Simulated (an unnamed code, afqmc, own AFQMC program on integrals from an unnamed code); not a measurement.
# What PBE and CCSDT(Q) cost for GaBr

GaBr has 2 atoms, and is taken here with a charge of −1 and with spin multiplicity 2. A run at the CCSDT(Q)/aug-cc-pVDZ level (72 basis functions) took 3.2 min in the unnamed code, on 1 thread of an Arm Neoverse N1.

Neighbour distances: Ga–Br 2.42 Å. Single points, run with the unnamed code. Settings: unrestricted.

| Method | Basis | Energy (hartree) | Correlation energy (hartree) | Wall time | Hardware | Notes |
| --- | --- | --- | --- | --- | --- | --- |
| LDA | aug-cc-pVDZ (72 functions) | −4492.44546 | – | 11 s | 1 thread, Arm Neoverse N1 |  |
| PBE | aug-cc-pVDZ (72 functions) | −4498.35669 | – | 23 s | 1 thread, Arm Neoverse N1 |  |
| r²SCAN | aug-cc-pVDZ (72 functions) | −4499.00297 | – | 58 s | 1 thread, Arm Neoverse N1 |  |
| HF | aug-cc-pVDZ (72 functions) | −4495.67952 | – | 18 s | 1 thread, Arm Neoverse N1 |  |
| B3LYP | aug-cc-pVDZ (72 functions) | −4499.11610 | – | 22 s | 1 thread, Arm Neoverse N1 |  |
| PBE0 | aug-cc-pVDZ (72 functions) | −4498.48224 | – | 23 s | 1 thread, Arm Neoverse N1 |  |
| ωB97M-V | aug-cc-pVDZ (72 functions) | −4498.78717 | – | 41 s | 1 thread, Arm Neoverse N1 |  |
| B2PLYP | aug-cc-pVDZ (72 functions) | −4498.18539 | – | 13 s | 1 thread, Arm Neoverse N1 | 28 frozen orbitals |
| MP2 | aug-cc-pVDZ (72 functions) | −4495.85108 | −0.17156 | 20 s | 1 thread, Arm Neoverse N1 | 28 frozen orbitals |
| RPA@PBE | aug-cc-pVDZ (72 functions) | −4495.95108 | −0.30198 | 35 s | 1 thread, Arm Neoverse N1 | 28 frozen orbitals |
| CCSD(T) | aug-cc-pVDZ (72 functions) | −4495.87921 | −0.19968 | 77 s | 1 thread, Arm Neoverse N1 | 28 frozen orbitals |
| CCSD(T) | def2-TZVPPD (111 functions) | −4495.98822 | −0.25347 | 50 s | 1 thread, Arm Neoverse V1 | 28 frozen orbitals |
| CCSDT(Q) | aug-cc-pVDZ (72 functions) | −4495.88038 | −0.20086 | 3.2 min | 1 thread, Arm Neoverse N1 | 28 frozen orbitals |

No ratio to PBE/aug-cc-pVDZ is drawn for the higher levels, because of different hardware or settings or searches for a lower state. The highest filled level lies above zero in at least one run, where the extra charge is then held only by the finite basis. CCSDT(Q)/aug-cc-pVDZ lies 1.17 millihartree below CCSD(T)/aug-cc-pVDZ.

The geometry is the same as above. Single point, run with afqmc (an in-house AFQMC program). Settings: aug-cc-pVDZ (72 functions); unrestricted; 11 correlated electrons; integrals made beforehand. AFQMC/HF (phaseless, with the HF trial state; statistical error 1.65 millihartree) result: energy −4495.87999 hartree.

The CCSDT(Q)/aug-cc-pVDZ run was launched with `dft run in.yaml --threads 1 --pin off --events-out ev --progress --plain --max-ram 2393MiB`.

Times are wall-clock times, each measured once on a host shared with other jobs, which makes it rough. The times of the unnamed code are those of a development build of December 2026. Unless noted, its times include a search for a lower state from other starts. The results hold for the settings shown, and need not be converged.
